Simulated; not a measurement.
# How long does CCSD(T) take for C6H6BN?

C6H6BN (SMILES CB1C=CC=C1C#N) has 14 atoms, and is taken here as neutral and with spin multiplicity 1. A run at the CCSD(T)/def2-SVP level (142 basis functions) took 81 s, on 2 threads of an Intel Xeon at 2.5 GHz (Skylake/Cascade Lake). Every run below took under five minutes.

Neighbour distances: C–N 1.16 Å, C–C 1.35 to 1.49 Å, B–C 1.55 to 1.61 Å, C–H 1.09 to 1.11 Å. Single points, run with an electronic-structure code. Hardware for each run: 2 threads of an Intel Xeon at 2.5 GHz (Skylake/Cascade Lake).
- MP2 (def2-TZVPP, 332 functions; 8 frozen orbitals): 41 s; energy −311.12492 hartree, correlation energy −1.21571 hartree
- CCSD(T) (def2-SVP, 142 functions; 8 frozen orbitals): 81 s; energy −310.66845 hartree, correlation energy −1.10241 hartree

No ratio is drawn from the two times, since the runs differ in settings.

Another geometry was used too. Neighbour distances: C–N 1.15 Å, C–C 1.34 to 1.47 Å, B–C 1.55 to 1.60 Å, C–H 1.08 to 1.09 Å. Single point, run with an electronic-structure code. Settings: def2-SVP (142 functions); no search from other starts. r²SCAN-D4 took 8.5 s on 2 threads of an Intel Xeon at 2.5 GHz (Skylake/Cascade Lake). Result: energy −311.37705 hartree, HOMO–LUMO gap 1.96 eV.

The CCSD(T)/def2-SVP run was launched with `dft run input.yaml --threads 2 --pin off --max-ram 5220MiB --events-out events.jsonl --progress --plain --runs-dir runs`.

Times are wall-clock times, each measured once on a host shared with other jobs, which makes it rough. The times of the program are those of a development build of December 2026. Unless noted, its times include a search for a lower state from other starts. The results hold for the settings shown, and need not be converged.
